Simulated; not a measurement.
# Ga2PH at 9 levels of theory: results, times and hardware

Ga2PH has 4 atoms, and is taken here as neutral and with spin multiplicity 5, which need not be its ground state. A run at the RPA@PBE/cc-pVDZ level (77 basis functions) took 24 s, on 1 thread of an Intel Xeon 6975P-C (Granite Rapids). Every run below took under five minutes.

Neighbour distances: Ga–Ga 2.73 Å, Ga–P 2.33 Å, P–H 1.43 Å. Single points, run with an electronic-structure code. Settings: cc-pVDZ (77 functions); unrestricted. Each run used 1 thread of an Intel Xeon 6975P-C (Granite Rapids).

| Method | Energy (hartree) | Correlation energy (hartree) | Wall time | Notes |
| --- | --- | --- | --- | --- |
| PBE | −4190.72439 | – | 20 s |  |
| B97M-V | −4190.62086 | – | 65 s |  |
| r²SCAN | −4191.40936 | – | 35 s |  |
| HF | −4187.63998 | – | 14 s |  |
| B3LYP | −4191.57234 | – | 4.7 s |  |
| PBE0 | −4190.82656 | – | 6.0 s |  |
| ωB97M-V | −4191.21587 | – | 32 s |  |
| B2PLYP | −4190.48498 | – | 12 s | 33 frozen orbitals |
| RPA@PBE | −4187.96097 | −0.37735 | 24 s | 33 frozen orbitals |

No ratio to PBE is drawn for the higher levels, because of searches for a lower state.

The RPA@PBE run was launched with `dft run in.yaml --threads 1 --pin off --events-out ev --progress --plain --max-ram 2393MiB`.

Each time is the wall time of a single run on a host shared with other jobs, which makes it rough. The times of the program are those of a development build of December 2026. Unless noted, its times include a search for a lower state from other starts. Results belong to these settings; their convergence is not shown here.
